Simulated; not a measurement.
# Cd3Se at 4 levels of theory: results, times and hardware

The system is a crystal of composition Cd3Se. A run at the HSE06 level (4 atoms, 6×6×6 k mesh) finished in 3.5 min, on one NVIDIA H100 GPU and 2 threads of an AMD EPYC 7R13 (Zen 3). Every run below took under five minutes.

Cell: 4 atoms, space group I4/mmm, edges of 6.737 Å, angles of 144.7°, 144.7° and 50.7°, 25.36 Å³ per atom. Single points with forces and stress, run with an electronic-structure code. Settings: no spin polarisation.

| Method | Basis | k mesh | Gap (eV) | Pressure (GPa) | Wall time | Hardware | Notes |
| --- | --- | --- | --- | --- | --- | --- | --- |
| PBE | PAW, 420 eV | 9×9×9 | none | −0.5 | 9.4 s | 2 threads, Arm Neoverse V2 |  |
| r²SCAN | PAW, 500 eV | 9×9×9 | none | −2.2 | 24 s | 2 threads, Arm Neoverse V1 |  |
| HSE06 | PAW, 420 eV | 6×6×6 | none | −1.7 | 3.5 min | 1 × NVIDIA H100 + 2 threads, AMD EPYC 7R13 (Zen 3) | also bands on a path and fields on a grid |
| PBE0 | PAW, 420 eV | 6×6×6 | none | −1.9 | 60 s | 1 × NVIDIA H100 + 2 threads, AMD EPYC 7R13 (Zen 3) |  |

No ratio to PBE is drawn for r²SCAN, HSE06 or PBE0, since the runs differ in hardware and settings.

The r²SCAN run was launched with `dft run input.yaml --threads 2 --pin off --max-ram 5632MiB --backend cpu --events-out ev --progress --plain --runs-dir out`.

Times are wall-clock times, each measured once on a host shared with other jobs, which makes it rough. Other jobs may have used the GPU too. The program was a development build of December 2026, and later builds may differ in speed. Results belong to these settings; their convergence is not shown here.
